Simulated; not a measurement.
# What PBE and r²SCAN cost for TiIr3

The system is a crystal of composition TiIr3. A relaxation of cell and atoms at the r²SCAN level (4 atoms, 12×12×12 k mesh) took 2.0 min, on 1 thread of an Arm Neoverse V1. Every run below took under five minutes.

Starting cell: 4 atoms, space group Pm-3m, edges of 3.875 Å, angles of 90°, 14.54 Å³ per atom. Relaxation of cell and atoms, run with an electronic-structure code. Settings: plane waves to 500 eV with PAW; a 12×12×12 k mesh; no spin polarisation. r²SCAN took 2.0 min on 1 thread of an Arm Neoverse V1. Result: relaxed volume 14.28 Å³/atom, no gap.

Starting cell: 4 atoms, space group Pm-3m, edges of 3.858 Å, angles of 90°, 14.35 Å³ per atom. Relaxation of cell and atoms, computed with an electronic-structure code. Settings: plane waves to 420 eV with PAW; a 4×4×4 k mesh; no spin polarisation. PBE took 4.9 s on 1 thread of an Arm Neoverse V2. Result: relaxed volume 14.54 Å³/atom, no gap.

The r²SCAN run was launched with `dft run input.yaml --threads 1 --pin off --max-ram 2560MiB --backend cpu --events-out ev --progress --plain --runs-dir out`.

Each time is the wall time of a single run on a host shared with other jobs, which makes it rough. The times of the program are those of a development build of December 2026. Results belong to these settings; their convergence is not shown here.
